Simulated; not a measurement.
# CaO at 3 levels of theory: results, times and hardware

The system is a periodic cell of composition CaO. A run at the HSE06 level (24 atoms, 1×1×1 shifted k mesh) finished in 7.7 s, on one NVIDIA H100 GPU and 2 threads of an AMD EPYC 7R13 (Zen 3). Every run below took under a minute.

Cell: 24 atoms, space group Fm-3m, edges of 6.742, 6.742 and 10.114 Å, angles of 60°, 13.55 Å³ per atom. Single points with forces, populations and analysis of states, run with an electronic-structure code. Settings: a 1×1×1 shifted k mesh; no spin polarisation; symmetry off.

| Method | Basis | Gap (eV) | Wall time | Hardware | Notes |
| --- | --- | --- | --- | --- | --- |
| PBEsol | PAW, 420 eV | 4.00 | 4.9 s | 2 threads, AMD EPYC 7R13 (Zen 3) | also stress |
| r²SCAN | PAW, 500 eV | 4.65 | 14 s | 2 threads, AMD EPYC 7R13 (Zen 3) |  |
| HSE06 | PAW, 420 eV | 5.85 | 7.7 s | 1 × NVIDIA H100 + 2 threads, AMD EPYC 7R13 (Zen 3) |  |

No ratio to PBEsol is drawn for r²SCAN or HSE06, since the runs differ in hardware or settings. The gap is 1.85 eV wider with HSE06 than with PBEsol.

The HSE06 run was launched with `dft run in.yaml --threads 2 --pin off --max-ram 20900MiB --runs-dir r --events-out ev --progress --plain --backend cuda --devices 0, --max-vram 18GiB`.

Each time is the wall time of a single run on a host shared with other jobs, which makes it rough. Other jobs may have used the GPU too. The program was a development build of December 2026, and later builds may differ in speed. Gaps are read on the k mesh, which can miss the band edges. The 1×1×1 mesh is coarse, and a denser one would cost more. The results hold for the settings shown, and need not be converged.
